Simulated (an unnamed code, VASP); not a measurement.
# Timings for SnC: PBE, HSE06 and more

The system is a slab of composition SnC. A run at the HSE06 level (2 atoms, 6×6×1 k mesh) took 33 s in the unnamed code, on one NVIDIA H100 GPU and 2 threads of an AMD EPYC 7R13 (Zen 3).

Cell: 2 atoms, edges of 3.571, 3.571 and 24.600 Å, angles of 90°, 90° and 120°. Single points with forces, stress and bands on a path, computed with the unnamed code. Settings: no spin polarisation.

| Method | Basis | k mesh | Gap (eV) | Largest force (eV/Å) | Wall time | Hardware | Notes |
| --- | --- | --- | --- | --- | --- | --- | --- |
| PBE | PAW, 420 eV | 12×12×1 | 1.07 | 0.001 | 5.6 s | 2 threads, AMD EPYC 7R13 (Zen 3) | also fields on a grid |
| r²SCAN | PAW, 500 eV | 12×12×1 | 1.31 | 0.002 | 8.8 s | 2 threads, AMD EPYC 7R13 (Zen 3) |  |
| HF | PAW, 420 eV | 6×6×1 | 6.83 | 0.006 | 68 s | 1 × NVIDIA H100 + 2 threads, AMD EPYC 7R13 (Zen 3) |  |
| HSE06 | PAW, 420 eV | 6×6×1 | 1.90 | 0.003 | 33 s | 1 × NVIDIA H100 + 2 threads, AMD EPYC 7R13 (Zen 3) |  |
| PBE0 | PAW, 420 eV | 6×6×1 | 2.58 | 0.003 | 26 s | 1 × NVIDIA H100 + 2 threads, AMD EPYC 7R13 (Zen 3) |  |

No ratio to PBE is drawn for r²SCAN, HSE06 or PBE0, since the runs differ in hardware or settings.

Another structure of this composition, at the start: 2 atoms, edges of 3.594, 3.594 and 24.600 Å, angles of 90°, 90° and 120°. Relaxations of the atoms and part of the cell, computed with the unnamed code. Settings: a 12×12×1 k mesh; no spin polarisation. Each one ran with one NVIDIA H100 GPU and 2 threads of an AMD EPYC 7R13 (Zen 3).

| Method | Basis | Gap (eV) | Wall time | Notes |
| --- | --- | --- | --- | --- |
| LDA | PAW, 420 eV | 1.26 | 4.7 s |  |
| r²SCAN | PAW, 500 eV | 1.31 | 5.4 s | also fields on a grid |

No cost ratio is given, since the runs differ in settings.

Cell: 2 atoms, edges of 3.571, 3.571 and 24.600 Å, angles of 90°, 90° and 120°. Single points with forces and stress, computed with VASP 6.6.1. Settings: a 6×6×1 k mesh; no spin polarisation. Hardware for each run: 1 MPI rank on an Intel Xeon.

| Method | Basis | Gap (eV) | Notes |
| --- | --- | --- | --- |
| PBE | PAW (C, Sn_d), 520 eV | 1.07 | also fields on a grid |
| r²SCAN | PAW (C, Sn_d), 580 eV | 1.32 |  |
| HSE06 | PAW (C, Sn_d), 520 eV | 1.91 |  |

The gap is 0.84 eV wider with HSE06 than with PBE.

The starting cell is the same as just above. Relaxation of the atoms and part of the cell, run with the unnamed code. Settings: plane waves to 420 eV with PAW; a 6×6×1 k mesh; no spin polarisation. HSE06 took 68 s on one NVIDIA H100 GPU and 2 threads of an AMD EPYC 7R13 (Zen 3). Result: gap 1.99 eV.

Each step of the HSE06 (VASP) run was launched with `mpirun -np 1 vasp_std > vasp.out`.

Each time is the wall time of a single run on a shared host, where other jobs can slow it. Other jobs may have used the GPU too. The unnamed code was a development build of December 2026, and later builds may differ in speed. Gaps lie between the cell's highest filled and lowest empty level on the k mesh. Results belong to these settings; their convergence is not shown here.
